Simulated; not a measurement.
# How long does RPA@PBE take for FePt2?

FePt2 has 3 atoms, and is taken here as neutral and with spin multiplicity 3, which need not be its ground state. A run at the RPA@PBE/def2-TZVP level (125 basis functions) finished in 7.0 s, on 4 threads of an Arm Neoverse V1, building on an earlier run. Every run below took under five minutes.

Neighbour distances: Pt–Pt 2.51 Å, Fe–Pt 2.39 Å. Single points, run with an electronic-structure code. Settings: def2-TZVP (125 functions); unrestricted; core potential; started from an earlier run. Each run used 4 threads of an Arm Neoverse V1.

| Method | Energy (hartree) | Correlation energy (hartree) | Wall time | Notes |
| --- | --- | --- | --- | --- |
| PBE-D4 | −1502.27251 | – | 8.5 s | no search from other starts |
| revPBE-D4 | −1502.49518 | – | 8.5 s | no search from other starts |
| B97M-V | −1502.06835 | – | 49 s | no search from other starts |
| r²SCAN-D4 | −1502.48847 | – | 21 s | no search from other starts |
| BHLYP-D4 | −1502.03471 | – | 31 s | no search from other starts |
| PBE0-D4 | −1502.14400 | – | 2.0 min |  |
| r²SCAN0-D4 | −1502.30054 | – | 18 s | no search from other starts |
| RPA@PBE | −1500.91927 | −1.88213 | 7.0 s | 5 frozen orbitals; no search from other starts |

No ratio to PBE-D4 is drawn for the higher levels, because of different settings or a start from an earlier run. ⟨S²⟩ of the unrestricted determinant reaches 4.01, against 2.00 for a pure spin state.

The RPA@PBE run was launched with `dft run in.yaml --threads 4 --pin off --events-out ev --progress --plain --max-ram 3916MiB`.

Each time is the wall time of a single run on a host shared with other jobs, which makes it rough. The program was a development build of December 2026, and later builds may differ in speed. Unless noted, its times include a search for a lower state from other starts. Results belong to these settings; their convergence is not shown here.
